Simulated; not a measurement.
# Timings for Si48C47Cl: PBE, HSE06 and more

The system is a supercell of composition Si48C47Cl. A run at the HSE06 level (96 atoms, 1×1×1 shifted k mesh) finished in 5.2 min, on 8 threads of an Intel Xeon Platinum 8259CL (Cascade Lake), building on an earlier run.

Cell: 96 atoms, edges of 10.718, 10.718 and 10.129 Å, angles of 90°, 90° and 120°, 10.50 Å³ per atom. Single points with forces, computed with an electronic-structure code. Settings: spin-polarised; total moment held. Each run used 8 threads of an Intel Xeon Platinum 8259CL (Cascade Lake).

| Method | Basis | k mesh | Gap (eV) | Largest force (eV/Å) | Net moment (μB) | Wall time | Notes |
| --- | --- | --- | --- | --- | --- | --- | --- |
| PBE | PAW (an earlier set), 420 eV | 2×2×2 shifted | 0.48 | 0.282 | 1.00 | 75 s | started from an earlier run; also populations, field gradients and analysis of states |
| r²SCAN | PAW (an earlier set), 500 eV | 1×1×1 shifted | 0.87 | 0.310 | 1.00 | 56 s |  |
| HSE06 | PAW (an earlier set), 420 eV | 1×1×1 shifted | – | 0.326 | – | 5.2 min | started from an earlier run; also populations, field gradients and analysis of states |

No ratio to PBE is drawn for r²SCAN or HSE06, since the runs differ in settings. At one k point in this cell, the results of HSE06 may be off.

The HSE06 run was launched with `dft run input.yaml --threads 8 --pin off --max-ram 18841MiB --backend cpu --events-out ev --progress --plain --runs-dir out`.

Each time is the wall time of a single run on a shared host, where other jobs can slow it. The times of the program are those of a development build of December 2026. With spin, its times can include a search for a lower state. Gaps lie between the cell's highest filled and lowest empty level on the k mesh. The results hold for the settings shown, and need not be converged.
